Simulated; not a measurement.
# What LDA and CCSD(T) cost for ZrNH4O2Cl

ZrNH4O2Cl (SMILES [NH2][Zr]([OH])([OH])[Cl]) has 9 atoms, and is taken here as neutral and with spin multiplicity 1. A run at the CCSD(T)/def2-TZVPP level (247 basis functions) needed 60 s, on 4 threads of an Intel Xeon 6975P-C (Granite Rapids). Every run below took under five minutes.

Neighbour distances include: Zr–Cl 2.39 Å, Zr–O 1.91 Å, Zr–N 2.02 Å, O–H 0.95 Å. Single points, computed with an electronic-structure code. Settings: core potential. Each run used 4 threads of an Intel Xeon 6975P-C (Granite Rapids).

| Method | Basis | Energy (hartree) | Correlation energy (hartree) | HOMO–LUMO gap (eV) | Dipole (D) | Wall time | Notes |
| --- | --- | --- | --- | --- | --- | --- | --- |
| LDA | def2-TZVPP (247 functions) | −712.11049 | – | 4.80 | – | 0.85 s |  |
| revPBE-D4 | def2-TZVPP (247 functions) | −715.14312 | – | 4.84 | – | 1.2 s |  |
| B97M-V | def2-TZVPP (247 functions) | −715.07551 | – | 5.44 | – | 4.2 s |  |
| r²SCAN-D4 | def2-TZVPP (247 functions) | −715.13494 | – | 5.34 | 3.38 | 2.7 s | also forces |
| CAM-B3LYP-D4 | def2-TZVPP (247 functions) | −715.15329 | – | 9.14 | – | 2.0 s |  |
| HSE06-D4 | def2-TZVPP (247 functions) | −714.83582 | – | 6.36 | – | 2.0 s |  |
| PBE0-D4 | def2-TZVPP (247 functions) | −714.85463 | – | 7.14 | – | 1.7 s |  |
| B2PLYP | def2-TZVPP (247 functions) | −714.89028 | – | – | – | 3.1 s | 8 frozen orbitals |
| MP2 | def2-QZVPP (442 functions) | −714.31096 | −1.36764 | – | – | 9.0 s | 8 frozen orbitals |
| RPA@PBE | def2-TZVPP (247 functions) | −714.73748 | −1.89963 | – | – | 3.6 s | 8 frozen orbitals |
| CCSD(T) | def2-TZVPP (247 functions) | −714.22708 | −1.31081 | – | – | 60 s | 8 frozen orbitals |

At the same numerical settings on the same kind of machine, B2PLYP/def2-TZVPP took about 2.5 times as long as revPBE-D4/def2-TZVPP, RPA@PBE/def2-TZVPP about 2.8 times and CCSD(T)/def2-TZVPP about 48 times. No ratio to revPBE-D4/def2-TZVPP is drawn for r²SCAN-D4/def2-TZVPP or MP2/def2-QZVPP, since the runs differ in settings.

The CCSD(T)/def2-TZVPP run was launched with `dft run in.yaml --threads 4 --pin off --events-out ev --progress --plain --max-ram 10444MiB`.

Times are wall-clock times, each measured once on a host shared with other jobs, which makes it rough. The program was a development build of December 2026, and later builds may differ in speed. Unless noted, its times include a search for a lower state from other starts. The results hold for the settings shown, and need not be converged.
